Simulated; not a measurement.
# CaMg8Al15O32: results and run times by method

The system is a supercell of composition CaMg8Al15O32 with a charge of −1 per cell. A run at the HSE06 level (56 atoms, 1×1×1 shifted k mesh) needed 26 s, on one NVIDIA H100 GPU and 2 threads of an AMD EPYC 7R13 (Zen 3). Every run below took under a minute.

Cell: 56 atoms, edges of 8.106 Å, angles of 90°, 9.51 Å³ per atom. Single point with forces, populations and analysis of states, run with an electronic-structure code. Settings: plane waves to 420 eV with PAW; a 1×1×1 shifted k mesh; no spin polarisation; symmetry off. HSE06 took 26 s on one NVIDIA H100 GPU and 2 threads of an AMD EPYC 7R13 (Zen 3). Result: gap 7.85 eV, largest force 0.109 eV/Å.

Starting cell: 56 atoms, edges of 8.106 Å, angles of 90°, 9.51 Å³ per atom. Its atoms' positions may differ from those above. Relaxation of the atoms, computed with an electronic-structure code. Further output: populations. Settings: plane waves to 420 eV with PAW; a 1×1×1 shifted k mesh; no spin polarisation; symmetry off. PBEsol took 13 s on one NVIDIA H100 GPU and 2 threads of an AMD EPYC 7R13 (Zen 3). Result: gap 5.91 eV.

The HSE06 run was launched with `dft run in.yaml --threads 2 --pin off --max-ram 30400MiB --runs-dir r --events-out ev --progress --plain --backend cuda --devices 0, --max-vram 18GiB`.

Each time is the wall time of a single run on a host shared with other jobs, which makes it rough. Other jobs may have used the GPU too. The times of the program are those of a development build of December 2026. Gaps lie between the cell's highest filled and lowest empty level on the k mesh. The 1×1×1 mesh is coarse, and a denser one would cost more. The results hold for the settings shown, and need not be converged.
